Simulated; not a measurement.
Timings for Nb2Ga30N32: PBEsol and r²SCAN

The system is a supercell of composition Nb2Ga30N32. A run at the r²SCAN level (64 atoms, 1×1×1 shifted k mesh) took 5.9 s, on one NVIDIA GB300 GPU and 8 threads of an Arm Neoverse V2. Every run below took under a minute.

Cell: 64 atoms, edges of 8.996 Å, angles of 90°, 11.38 Å³ per atom. Single point with forces, populations and analysis of states, run with an electronic-structure code. Settings: plane waves to 500 eV with PAW; a 1×1×1 shifted k mesh; no spin polarisation; symmetry off. r²SCAN took 5.9 s on one NVIDIA GB300 GPU and 8 threads of an Arm Neoverse V2. Result: gap 0.67 eV, largest force 0.286 eV/Å.

Starting cell: 64 atoms, edges of 8.996 Å, angles of 90°, 11.38 Å³ per atom. Its atoms' positions may differ from those above. Relaxation of the atoms, computed with an electronic-structure code. Further output: populations. Settings: plane waves to 420 eV with PAW; a 1×1×1 shifted k mesh; no spin polarisation; symmetry off. PBEsol took 13 s on one NVIDIA GB300 GPU and 8 threads of an Arm Neoverse V2. Result: gap 0.29 eV.

The r²SCAN run was launched with:
    dft run in.yaml --threads 8 --pin off --max-ram 118750MiB --runs-dir r --events-out ev --progress --plain --backend cuda --devices 0,

Times are wall-clock times, each measured once on a shared host, where other jobs can slow it. Other jobs may have used the GPU too. The program was a development build of December 2026, and later builds may differ in speed. Gaps lie between the cell's highest filled and lowest empty level on the k mesh. The 1×1×1 mesh is coarse, and a denser one would cost more. The results hold for the settings shown, and need not be converged.
